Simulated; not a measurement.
# How long does PBE0 take for CHF3Mo?

CHF3Mo has 6 atoms, and is taken here as neutral and with spin multiplicity 3, which need not be its ground state. A run at the PBE0-D4/def2-TZVP level (170 basis functions) needed 11 s, on 4 threads of an Arm Neoverse V2. Every run below took under a minute.

Neighbour distances: Mo–F 1.86 Å, Mo–C 1.72 Å, C–H 1.10 Å. Single points, run with an electronic-structure code. Settings: def2-TZVP (170 functions); unrestricted; no search from other starts; core potential. Each run used 4 threads of an Arm Neoverse V2.

| Method | Energy (hartree) | Wall time | Notes |
| --- | --- | --- | --- |
| PBE-D4 | −406.30575 | 6.0 s | started from an earlier run |
| r²SCAN-D4 | −406.49438 | 14 s | started from an earlier run |
| PBE0-D4 | −406.24107 | 11 s |  |

No ratio to PBE-D4 is drawn for r²SCAN-D4 or PBE0-D4, because of different settings or a start from an earlier run.

The PBE0-D4 run was launched with `dft run in.yaml --threads 4 --pin off --events-out ev --progress --plain --max-ram 3916MiB`.

Times are wall-clock times, each measured once on a host shared with other jobs, which makes it rough. The program was a development build of December 2026, and later builds may differ in speed. Results belong to these settings; their convergence is not shown here.
